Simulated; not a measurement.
# How long does PBE0 take for Mg7O7?

Mg7O7 has 14 atoms, and is taken here as neutral and with spin multiplicity 1. A run at the PBE0-D4/def2-TZVP level (441 basis functions) finished in 46 s, on 4 threads of an Arm Neoverse V2, building on an earlier run. Every run below took under a minute.

Neighbour distances: Mg–Mg 2.74 to 3.39 Å, Mg–O 1.83 to 2.15 Å, O–O 1.58 Å. Single points, computed with an electronic-structure code. Settings: def2-TZVP (441 functions); no search from other starts; started from an earlier run. Each one ran with 4 threads of an Arm Neoverse V2.
- PBE-D4 (also forces): 17 s; energy −1926.46852 hartree, HOMO–LUMO gap 0.96 eV, dipole 10.61 D
- r²SCAN-D4: 32 s; energy −1927.44324 hartree, HOMO–LUMO gap 1.23 eV
- PBE0-D4: 46 s; energy −1926.54908 hartree, HOMO–LUMO gap 2.07 eV

No ratio to PBE-D4 is drawn for r²SCAN-D4 or PBE0-D4, since the runs differ in settings.

The PBE0-D4 run was launched with `dft run in.yaml --threads 4 --pin off --events-out ev --progress --plain --max-ram 6963MiB`.

Each time is the wall time of a single run on a host shared with other jobs, which makes it rough. The program was a development build of December 2026, and later builds may differ in speed. The results hold for the settings shown, and need not be converged.
